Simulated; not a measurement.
C2H5FGeSi: results and run times by method

C2H5FGeSi (SMILES FC#[C][GeH2][SiH3]) has 10 atoms, and is taken here as neutral and with spin multiplicity 1. A run at the CCSD(T)/def2-TZVPP level (253 basis functions) needed 4.0 min, on 4 threads of an Arm Neoverse V1. Every run below took under five minutes.

Neighbour distances include: Ge–Si 2.38 Å, Ge–C 1.90 Å, C–F 1.27 Å, C–C 1.20 Å. Single points, computed with an electronic-structure code. Each one ran with 4 threads of an Arm Neoverse V1.

Method     Basis                       Energy (hartree)  Correlation energy (hartree)  HOMO–LUMO gap (eV)  Dipole (D)  Wall time  Notes
PBE-D4     def2-TZVPP (253 functions)  −2544.88261       –                             5.82                0.48        2.6 s      also forces
r²SCAN-D4  def2-TZVPP (253 functions)  −2545.41692       –                             6.31                0.54        6.0 s      also forces
B3LYP-D4   def2-TZVPP (253 functions)  −2545.62697       –                             7.45                0.69        5.5 s      also forces
PBE0-D4    def2-TZVPP (253 functions)  −2544.96962       –                             7.88                –           3.6 s
ωB97X-V    def2-TZVPP (253 functions)  −2545.24773       –                             12.13               –           9.0 s
B2PLYP     def2-TZVPP (253 functions)  −2544.92957       –                             –                   –           6.5 s      17 frozen orbitals
MP2        def2-QZVPP (480 functions)  −2543.67624       −1.24230                      –                   –           25 s       17 frozen orbitals
CCSD(T)    def2-TZVPP (253 functions)  −2543.37642       −1.00049                      –                   –           4.0 min    17 frozen orbitals

With matching settings and hardware, r²SCAN-D4/def2-TZVPP took about 2.3 times as long as PBE-D4/def2-TZVPP, and B3LYP-D4/def2-TZVPP about 2.2 times. No ratio to PBE-D4/def2-TZVPP is drawn for the other higher levels, since the runs differ in settings.

The CCSD(T)/def2-TZVPP run was launched with:
    dft run in.yaml --threads 4 --pin off --events-out ev --progress --plain --max-ram 10444MiB

Times are wall-clock times, each measured once on a host shared with other jobs, which makes it rough. The times of the program are those of a development build of December 2026. Unless noted, its times include a search for a lower state from other starts. The results hold for the settings shown, and need not be converged.
